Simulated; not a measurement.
# CHPSnTe: results and run times by method

CHPSnTe (SMILES C1=[P]#[Sn][Te]1) has 5 atoms, and is taken here as neutral and with spin multiplicity 1. A run at the CCSD(T)/def2-SVP level (89 basis functions) took 15 s, on 1 thread of an Arm Neoverse V2.

Neighbour distances include: Sn–Te 2.81 Å, Sn–P 2.65 Å, C–Te 2.15 Å, C–P 1.69 Å. Single points, computed with an electronic-structure code. Settings: core potential. Each run used 1 thread of an Arm Neoverse V2.
- MP2 (def2-TZVPP, 187 functions; 14 frozen orbitals): 11 s; energy −860.62363 hartree, correlation energy −1.06685 hartree
- CCSD(T) (def2-SVP, 89 functions; 14 frozen orbitals): 15 s; energy −859.88095 hartree, correlation energy −0.50516 hartree

No cost ratio is given, since the runs differ in settings.

Another geometry was used too. Neighbour distances include: Sn–Te 2.76 Å, Sn–P 2.57 Å, C–Te 2.14 Å, C–P 1.68 Å. Single point, computed with an electronic-structure code. Settings: def2-SVP (89 functions); no search from other starts; core potential. r²SCAN-D4 took 2.5 s on 1 thread of an Arm Neoverse V2. Result: energy −862.37221 hartree.

The CCSD(T)/def2-SVP run was launched with `dft run input.yaml --threads 1 --pin off --max-ram 2610MiB --events-out events.jsonl --progress --plain --runs-dir runs`.

Each time is the wall time of a single run on a host shared with other jobs, which makes it rough. The times of the program are those of a development build of December 2026. Unless noted, its times include a search for a lower state from other starts. The results hold for the settings shown, and need not be converged.
